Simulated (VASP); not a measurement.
# Sn3Si13: results and run times by method

The system is a periodic cell of composition Sn3Si13. A run at the HSE06 level (64 atoms, 1×1×1 k mesh) finished in 11 min in VASP, on one NVIDIA H100 GPU and 1 MPI rank on an AMD EPYC 7R13 (Zen 3).

Cell: 64 atoms, space group P1, edges of 11.274 Å, angles of 90°, 22.39 Å³ per atom. Single points with forces and stress, run with VASP 6.6.1. Settings: plane waves to 520 eV with PAW (Si, Sn_d); no spin polarisation.

| Method | k mesh | Pressure (GPa) | Largest force (eV/Å) | Wall time | Hardware | Notes |
| --- | --- | --- | --- | --- | --- | --- |
| PBEsol | 1×1×1 shifted | 0.0 | 0.031 | 11 min | 1 MPI rank, Intel Xeon Platinum 8375C (Ice Lake) | also fields on a grid |
| r²SCAN | 1×1×1 | 0.7 | 0.169 | 42 min | 1 MPI rank, Intel Xeon Platinum 8481C (Sapphire Rapids) |  |
| HSE06 | 1×1×1 | 0.4 | 0.100 | 11 min | 1 × NVIDIA H100 + 1 MPI rank, AMD EPYC 7R13 (Zen 3) | PRECFOCK = Fast; also fields on a grid |

No ratio to PBEsol is drawn for r²SCAN or HSE06, since the runs differ in hardware and settings. The times of r²SCAN and HSE06 include a first step with PBE, which took 9.8 min and 82 s.

Each step of the HSE06 run was launched with `mpirun -np 1 vasp_gam > vasp.out`.

Times are wall-clock times, each measured once on a shared host, where other jobs can slow it. Other jobs may have used the GPU too. Results belong to these settings; their convergence is not shown here.
